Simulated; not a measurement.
How long does r²SCAN take for Si2H4Se?

Si2H4Se (SMILES [SiH][SiH2][SeH]) has 7 atoms, and is taken here as neutral and with spin multiplicity 1. A run at the r²SCAN-D4/def2-SVP level (88 basis functions) needed 5.5 s, on 1 thread of an Intel Xeon at 2.5 GHz (Skylake/Cascade Lake). Every run below took under ten seconds.

Neighbour distances: Si–Se 2.38 Å, Si–Si 2.28 Å, Se–H 1.42 Å, Si–H 1.47 to 1.50 Å. Single points, computed with an electronic-structure code. Each run used 1 thread of an Intel Xeon at 2.5 GHz (Skylake/Cascade Lake).

Method     Basis                    Energy (hartree)  Wall time  Notes
r²SCAN-D4  def2-SVP (88 functions)  −2982.35232       5.5 s      no search from other starts
HF         STO-3G (40 functions)    −2947.02912       1.7 s

No cost ratio is given, since the runs differ in settings.

The r²SCAN-D4/def2-SVP run was launched with:
    dft run input.yaml --threads 1 --pin off --max-ram 2610MiB --events-out events.jsonl --progress --plain --runs-dir runs

Times are wall-clock times, each measured once on a host shared with other jobs, which makes it rough. The program was a development build of December 2026, and later builds may differ in speed. Unless noted, its times include a search for a lower state from other starts. The results hold for the settings shown, and need not be converged.
